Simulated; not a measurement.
# How long does r²SCAN take for CH8B2Sn?

CH8B2Sn (SMILES [BH2][Sn+]([BH3-])[CH3]) has 12 atoms, and is taken here as neutral and with spin multiplicity 1. A run at the r²SCAN-D4/def2-SVP level (108 basis functions) took 2.0 s, on 2 threads of an Arm Neoverse V1. Every run below took under ten seconds.

Neighbour distances: Sn–C 2.26 Å, B–Sn 2.34 to 2.36 Å, C–H 1.09 Å, B–H 1.17 to 1.19 Å. Single points, computed with an electronic-structure code. Each one ran with 2 threads of an Arm Neoverse V1.
- r²SCAN-D4 (def2-SVP, 108 functions; no search from other starts; core potential): 2.0 s; energy −306.76048 hartree
- HF (STO-3G, 50 functions): 0.42 s; energy −6054.03674 hartree

No ratio is drawn from the two times, since the runs differ in settings.

The r²SCAN-D4/def2-SVP run was launched with `dft run input.yaml --threads 2 --pin off --max-ram 4350MiB --events-out events.jsonl --progress --plain --runs-dir runs`.

Times are wall-clock times, each measured once on a shared host, where other jobs can slow it. The program was a development build of December 2026, and later builds may differ in speed. Unless noted, its times include a search for a lower state from other starts. The results hold for the settings shown, and need not be converged.
